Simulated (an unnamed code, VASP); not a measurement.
Timings for GeCH2: PBE, HSE06 and more

The system is a slab of composition GeCH2. A run at the HSE06 level (4 atoms, 6×6×1 k mesh) needed 48 s in the unnamed code, on 4 threads of an Arm Neoverse V2.

Cell: 4 atoms, edges of 3.236, 3.236 and 30.137 Å, angles of 90°, 90° and 120°. Single points with forces, stress and bands on a path, computed with the unnamed code. Settings: no spin polarisation.

Method  Basis        k mesh   Gap (eV)  Largest force (eV/Å)  Wall time  Hardware                                            Notes
PBE     PAW, 420 eV  12×12×1  3.35      0.233                 4.5 s      4 threads, Arm Neoverse V2                          also fields on a grid
r²SCAN  PAW, 500 eV  12×12×1  3.96      0.000                 7.0 s      4 threads, Arm Neoverse V2
HSE06   PAW, 420 eV  6×6×1    4.15      0.102                 48 s       4 threads, Arm Neoverse V2
HSE06   PAW, 420 eV  6×6×1    4.15      0.102                 18 s       1 × NVIDIA H100 + 2 threads, AMD EPYC 7R13 (Zen 3)
PBE0    PAW, 420 eV  6×6×1    4.77      0.106                 54 s       4 threads, Arm Neoverse V2

No ratio to PBE is drawn for the higher levels, since the runs differ in hardware or settings.

The cell is the same as above. Single points with forces and stress, computed with VASP 6.6.1. Settings: no spin polarisation.

Method  Basis                     k mesh   Gap (eV)  Largest force (eV/Å)  Notes
PBE     PAW (C, Ge_d, H), 520 eV  12×12×1  3.35      0.223                 also fields on a grid
r²SCAN  PAW (C, Ge_d, H), 580 eV  6×6×1    3.97      0.065
PBE0    PAW (C, Ge_d, H), 520 eV  6×6×1    4.72      0.087

The starting cell is the same as above. Relaxation of the atoms and part of the cell, run with the unnamed code. Settings: plane waves to 420 eV with PAW; a 6×6×1 k mesh; no spin polarisation. HSE06 took 2.0 min on 4 threads of an Arm Neoverse V2. Result: gap 4.16 eV.

Another structure of this composition, at the start: 4 atoms, edges of 3.267, 3.267 and 30.137 Å, angles of 90°, 90° and 120°. Relaxations of the atoms and part of the cell, run with the unnamed code. Settings: a 12×12×1 k mesh; no spin polarisation. Hardware for each run: 4 threads of an Arm Neoverse V2.

Method  Basis        Gap (eV)  Wall time
LDA     PAW, 420 eV  3.43      8.2 s
r²SCAN  PAW, 500 eV  3.96      21 s

No ratio is drawn from the two times, since the runs differ in settings.

The HSE06 (single point, CPU) run was launched with:
    dft run input.yaml --threads 4 --pin off --max-ram 5529MiB --backend cpu --events-out ev --progress --plain --runs-dir out

Times are wall-clock times, each measured once on a host shared with other jobs, which makes it rough. Other jobs may have used the GPU too. The times of the unnamed code are those of a development build of December 2026. Gaps lie between the cell's highest filled and lowest empty level on the k mesh. The results hold for the settings shown, and need not be converged.
